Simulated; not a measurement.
# Timings for C3H4: PBE, CCSD(T) and more

C3H4 has 7 atoms, and is taken here with a charge of −1 and with spin multiplicity 2. A run at the CCSD(T)/def2-TZVPPD level (179 basis functions) took 6.1 min, on 4 threads of an Arm Neoverse V2, building on an earlier run. Every run below took under ten minutes.

Neighbour distances: C–C 1.39 to 1.40 Å, C–H 1.09 to 1.11 Å. Single points, computed with an electronic-structure code. Settings: unrestricted; no search from other starts. Each one ran with 4 threads of an Arm Neoverse V2.

| Method | Basis | Energy (hartree) | Correlation energy (hartree) | Wall time | Notes |
| --- | --- | --- | --- | --- | --- |
| LDA | def2-TZVPD (147 functions) | −115.53343 | – | 0.65 s | started from an earlier run |
| PBE-D4 | def2-TZVPD (147 functions) | −116.48819 | – | 1.4 s | started from an earlier run |
| B97M-V | def2-TZVPD (147 functions) | −116.64935 | – | 4.4 s | started from an earlier run |
| r²SCAN-D4 | def2-TZVPD (147 functions) | −116.57261 | – | 2.5 s | started from an earlier run |
| HF | 6-31G (35 functions) | −115.72619 | – | 0.10 s |  |
| B3LYP-D4 | def2-TZVPD (147 functions) | −116.66171 | – | 1.6 s | started from an earlier run |
| PBE0-D4 | def2-TZVPD (147 functions) | −116.49782 | – | 1.6 s | started from an earlier run |
| ωB97X-V | def2-TZVPD (147 functions) | −116.60247 | – | 5.0 s | started from an earlier run |
| PBE-QIDH | def2-TZVPD (147 functions) | −116.46543 | – | 6.5 s | 3 frozen orbitals; started from an earlier run; also forces |
| MP2 | def2-TZVPD (147 functions) | −116.30676 | −0.46553 | 0.90 s | 3 frozen orbitals; started from an earlier run |
| RPA@PBE | def2-TZVPD (147 functions) | −116.61258 | −0.80745 | 2.0 s | 3 frozen orbitals; started from an earlier run |
| CCSD(T) | def2-TZVPPD (179 functions) | −116.37935 | −0.53689 | 6.1 min | 3 frozen orbitals; started from an earlier run |

No ratio to PBE-D4/def2-TZVPD is drawn for the higher levels, because of different settings or a start from an earlier run. The highest filled level lies above zero in at least one run, where the extra charge is then held only by the finite basis. ⟨S²⟩ of the unrestricted determinant reaches 0.90, against 0.75 for a pure spin state.

The CCSD(T)/def2-TZVPPD run was launched with `dft run in.yaml --threads 4 --pin off --events-out ev --progress --plain --max-ram 3916MiB`.

Times are wall-clock times, each measured once on a shared host, where other jobs can slow it. The times of the program are those of a development build of December 2026. The results hold for the settings shown, and need not be converged.
